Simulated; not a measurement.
How long does MP2 take for AlSiH5O?

AlSiH5O has 8 atoms, and is taken here with a charge of +1 and with spin multiplicity 2. A run at the MP2/def2-QZVPP level (347 basis functions) finished in 72 s, on 2 threads of an Arm Neoverse N1.

Neighbour distances include: Al–Si 2.46 Å, Si–O 1.66 Å, Si–H 1.50 Å, Al–H 1.59 Å. Single points, computed with an electronic-structure code. Settings: unrestricted. Hardware for each run: 2 threads of an Arm Neoverse N1.

Method     Basis                       Energy (hartree)  Correlation energy (hartree)  Wall time  Notes
PBE-D4     def2-TZVPP (185 functions)  −609.50022        –                             13 s
r²SCAN-D4  def2-TZVPP (185 functions)  −609.77628        –                             24 s
B3LYP-D4   def2-TZVPP (185 functions)  −609.92495        –                             11 s
PBE0-D4    def2-TZVPP (185 functions)  −609.54804        –                             13 s
ωB97M-V    def2-TZVPP (185 functions)  −609.78578        –                             36 s
B2PLYP     def2-TZVPP (185 functions)  −609.57494        –                             24 s       11 frozen orbitals
MP2        def2-TZVPP (185 functions)  −608.79122        −0.42036                      13 s       11 frozen orbitals
MP2        def2-QZVPP (347 functions)  −608.84438        −0.45291                      72 s       11 frozen orbitals

No ratio to PBE-D4/def2-TZVPP is drawn for the higher levels, because of different settings or searches for a lower state.

The MP2/def2-QZVPP run was launched with:
    dft run in.yaml --threads 2 --pin off --events-out ev --progress --plain --max-ram 4352MiB

Times are wall-clock times, each measured once on a shared host, where other jobs can slow it. The program was a development build of December 2026, and later builds may differ in speed. Unless noted, its times include a search for a lower state from other starts. Results belong to these settings; their convergence is not shown here.
